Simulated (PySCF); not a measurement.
# How long does TPSSh take for LaH3S3?

LaH3S3 has 7 atoms, and is taken here as neutral and with spin multiplicity 1. A run at the TPSSh level (102 basis functions) needed 7.5 s in PySCF, on 2 threads of an Arm Neoverse V1, building on an earlier run. Every run below took under ten seconds.

Neighbour distances: La–S 2.73 Å, S–H 1.36 Å. Single points with forces, run with PySCF 2.14.0. Settings: La lcecp-1-SVP with ECP46, S def2-SVP, H def2-SVP (102 functions); density fitting; started from an earlier run. Each one ran with 2 threads of an Arm Neoverse V1.

| Method | Energy (hartree) | HOMO–LUMO gap (eV) | Dipole (D) | Wall time |
| --- | --- | --- | --- | --- |
| revPBE | −1227.57140 | 3.04 | 0.81 | 5.9 s |
| M06-L | −1227.75537 | 3.92 | 0.89 | 7.9 s |
| TPSSh | −1227.80940 | 3.93 | 0.87 | 7.5 s |
| ωB97X | −1227.73477 | 8.70 | 0.95 | 7.5 s |

No ratio to revPBE is drawn for M06-L, TPSSh or ωB97X, because of a start from an earlier run.

The TPSSh run was launched with `OMP_NUM_THREADS=2 python run.py`.

Each time is the wall time of a single run on a shared host, where other jobs can slow it. Results belong to these settings; their convergence is not shown here.
